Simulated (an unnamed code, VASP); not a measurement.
# Ce2InGe2 at 2 levels of theory: results, times and hardware

The system is a crystal of composition Ce2InGe2. A run at the r²SCAN level (10 atoms, 3×3×6 k mesh) needed 26 min in VASP, with 1 MPI rank on an AMD EPYC 9R45 (Zen 5).

Starting cell: 10 atoms, space group P4/mbm, edges of 7.556, 7.556 and 4.377 Å, angles of 90°, 24.99 Å³ per atom. Relaxation of the atoms, run with the unnamed code. Further output: DOS, Bader charges, populations and fields on a grid. Settings: plane waves to 420 eV with PAW; a 3×3×6 k mesh; no spin polarisation; started from an earlier run; PBE. Result: no gap.

Another cell: 10 atoms, space group P4/mbm, edges of 7.493, 7.493 and 4.341 Å, angles of 90°, 24.37 Å³ per atom. Single point with forces, stress and fields on a grid, run with VASP 6.6.1. Settings: plane waves to 520 eV with PAW (Ce, Ge_d, In_d); a 3×3×6 k mesh; no spin polarisation. r²SCAN took 26 min with 1 MPI rank on an AMD EPYC 9R45 (Zen 5). Result: no gap, pressure −0.8 GPa, largest force 0.118 eV/Å.

The time of r²SCAN includes a first step with PBE, which took 3.8 min.

Each step of the r²SCAN run was launched with `mpirun -np 1 vasp_std > vasp.out`.

Times are wall-clock times, each measured once on a host shared with other jobs, which makes it rough. Results belong to these settings; their convergence is not shown here.
